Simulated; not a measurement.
# C5H6OS: results and run times by method

C5H6OS (SMILES C#CC1COC1S) has 13 atoms, and is taken here as neutral and with spin multiplicity 1. A run at the CCSD(T)/def2-SVP level (132 basis functions) finished in 92 s, on 2 threads of an AMD EPYC (Zen 3). Every run below took under five minutes.

Neighbour distances include: C–S 1.83 Å, C–O 1.43 Å, C–C 1.21 to 1.56 Å, S–H 1.35 Å. Single points, computed with an electronic-structure code. Each run used 2 threads of an AMD EPYC (Zen 3).
- PBE0 (def2-SVPD, 198 functions; also forces): 26 s; energy −666.68924 hartree, HOMO–LUMO gap 7.25 eV, dipole 1.47 D
- MP2 (def2-TZVPP, 312 functions; 11 frozen orbitals): 38 s; energy −666.43055 hartree, correlation energy −1.20437 hartree
- CCSD(T) (def2-SVP, 132 functions; 11 frozen orbitals): 92 s; energy −665.84293 hartree, correlation energy −1.06236 hartree

No ratio to PBE0/def2-SVPD is drawn for MP2/def2-TZVPP or CCSD(T)/def2-SVP, since the runs differ in settings.

Another geometry was used too. Neighbour distances include: C–S 1.82 Å, C–O 1.41 to 1.43 Å, C–C 1.20 to 1.55 Å, S–H 1.33 Å. Single point, run with an electronic-structure code. Settings: def2-SVP (132 functions); no search from other starts. r²SCAN-D4 took 8.7 s on 2 threads of an AMD EPYC (Zen 3). Result: energy −666.93098 hartree, HOMO–LUMO gap 5.75 eV.

The CCSD(T)/def2-SVP run was launched with `dft run input.yaml --threads 2 --pin off --max-ram 5220MiB --events-out events.jsonl --progress --plain --runs-dir runs`.

Times are wall-clock times, each measured once on a shared host, where other jobs can slow it. The program was a development build of December 2026, and later builds may differ in speed. Unless noted, its times include a search for a lower state from other starts. The results hold for the settings shown, and need not be converged.
